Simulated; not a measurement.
# Si47C48H2: results and run times by method

The system is a supercell of composition Si47C48H2 with a charge of −2 per cell. A run at the HSE06 level (97 atoms, 1×1×1 shifted k mesh) finished in 20 s, on one NVIDIA H100 GPU and 4 threads of an AMD EPYC 7R13 (Zen 3), building on an earlier run.

Cell: 97 atoms, edges of 10.718, 10.718 and 10.129 Å, angles of 90°, 90° and 120°, 10.39 Å³ per atom. Single points with forces, computed with an electronic-structure code. Settings: no spin polarisation. Hardware for each run: one NVIDIA H100 GPU and 4 threads of an AMD EPYC 7R13 (Zen 3).
- PBE (plane waves to 420 eV with PAW (an earlier set); 2×2×2 shifted mesh; started from an earlier run; also populations and analysis of states): 6.9 s; gap 1.50 eV, largest force 0.044 eV/Å
- r²SCAN (plane waves to 500 eV with PAW (an earlier set); 1×1×1 shifted mesh): 2.5 s; gap 2.06 eV, largest force 0.292 eV/Å
- HSE06 (plane waves to 420 eV with PAW (an earlier set); 1×1×1 shifted mesh; started from an earlier run; also populations and analysis of states): 20 s; gap 2.61 eV, largest force 0.264 eV/Å

No ratio to PBE is drawn for r²SCAN or HSE06, since the runs differ in settings.

Times are wall-clock times, each measured once on a host shared with other jobs, which makes it rough. Other jobs may have used the GPU too. The times of the program are those of a development build of December 2026. Gaps lie between the cell's highest filled and lowest empty level on the k mesh. Results belong to these settings; their convergence is not shown here.
